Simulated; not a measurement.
# What HF and r²SCAN cost for CHInN

CHInN (SMILES N=[C][In]) has 4 atoms, and is taken here as neutral and with spin multiplicity 2. A run at the r²SCAN-D4/def2-SVP level (59 basis functions) needed 3.0 s, on 1 thread of an Arm Neoverse V1.

Neighbour distances: In–C 2.33 Å, C–N 1.24 Å, N–H 1.02 Å. Single points, run with an electronic-structure code. Settings: unrestricted. Each run used 1 thread of an Arm Neoverse V1.

| Method | Basis | Energy (hartree) | Wall time | Notes |
| --- | --- | --- | --- | --- |
| r²SCAN-D4 | def2-SVP (59 functions) | −283.46249 | 3.0 s | no search from other starts; core potential |
| HF | STO-3G (38 functions) | −5774.46997 | 1.5 s |  |

No cost ratio is given, since the runs differ in settings. ⟨S²⟩ of the unrestricted determinant reaches 1.02, against 0.75 for a pure spin state.

The r²SCAN-D4/def2-SVP run was launched with `dft run input.yaml --threads 1 --pin off --max-ram 2610MiB --events-out events.jsonl --progress --plain --runs-dir runs`.

Each time is the wall time of a single run on a host shared with other jobs, which makes it rough. The program was a development build of December 2026, and later builds may differ in speed. Unless noted, its times include a search for a lower state from other starts. Results belong to these settings; their convergence is not shown here.
